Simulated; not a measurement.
Timings for Ga47N47Cl: PBE, HSE06 and more

The system is a supercell of composition Ga47N47Cl with a charge of +1 per cell. A run at the HSE06 level (95 atoms, 1×1×1 shifted k mesh) took 2.0 min, on one NVIDIA H100 GPU and 4 threads of an AMD EPYC 7R13 (Zen 3), building on an earlier run. Every run below took under five minutes.

Cell: 95 atoms, edges of 11.150, 11.150 and 10.487 Å, angles of 90°, 90° and 120°, 11.88 Å³ per atom. Single points with forces, run with an electronic-structure code. Settings: a 1×1×1 shifted k mesh; spin-polarised; total moment held. Each run used one NVIDIA H100 GPU and 4 threads of an AMD EPYC 7R13 (Zen 3).

Method  Basis                         Gap (eV)  Largest force (eV/Å)  Net moment (μB)  Wall time  Notes
PBE     PAW (an earlier set), 420 eV  0.38      0.006                 2.00             6.6 s      started from an earlier run
r²SCAN  PAW (an earlier set), 500 eV  0.45      0.201                 2.00             13 s
HSE06   PAW (an earlier set), 420 eV  0.80      0.435                 2.00             2.0 min    started from an earlier run; also populations, field gradients and analysis of states

No ratio to PBE is drawn for r²SCAN or HSE06, since the runs differ in settings. The gap is 0.42 eV wider with HSE06 than with PBE.

Each time is the wall time of a single run on a shared host, where other jobs can slow it. Other jobs may have used the GPU too. The times of the program are those of a development build of December 2026. With spin, its times can include a search for a lower state. Gaps lie between the cell's highest filled and lowest empty level on the k mesh. The results hold for the settings shown, and need not be converged.
